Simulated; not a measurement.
# Timings for LaAu2Tl: PBE and r²SCAN

The system is a crystal of composition LaAu2Tl. A relaxation of cell and atoms at the r²SCAN level (4 atoms, 12×12×12 k mesh) needed 97 s, on 1 thread of an Arm Neoverse V2.

Starting cell: 4 atoms, space group Fm-3m, edges of 5.152 Å, angles of 60°, 24.18 Å³ per atom. Relaxations of cell and atoms, computed with an electronic-structure code. Settings: a 12×12×12 k mesh; no spin polarisation.

| Method | Basis | Relaxed volume (Å³/atom) | Gap (eV) | Wall time | Hardware |
| --- | --- | --- | --- | --- | --- |
| PBE | PAW, 420 eV | 24.63 | none | 36 s | 1 thread, Intel Xeon Platinum 8488C (Sapphire Rapids) |
| r²SCAN | PAW, 500 eV | 24.11 | none | 97 s | 1 thread, Arm Neoverse V2 |

No ratio is drawn from the two times, since the runs differ in hardware and settings.

The r²SCAN run was launched with `dft run input.yaml --threads 1 --pin off --max-ram 2560MiB --backend cpu --events-out ev --progress --plain --runs-dir out`.

Each time is the wall time of a single run on a host shared with other jobs, which makes it rough. The program was a development build of December 2026, and later builds may differ in speed. The results hold for the settings shown, and need not be converged.
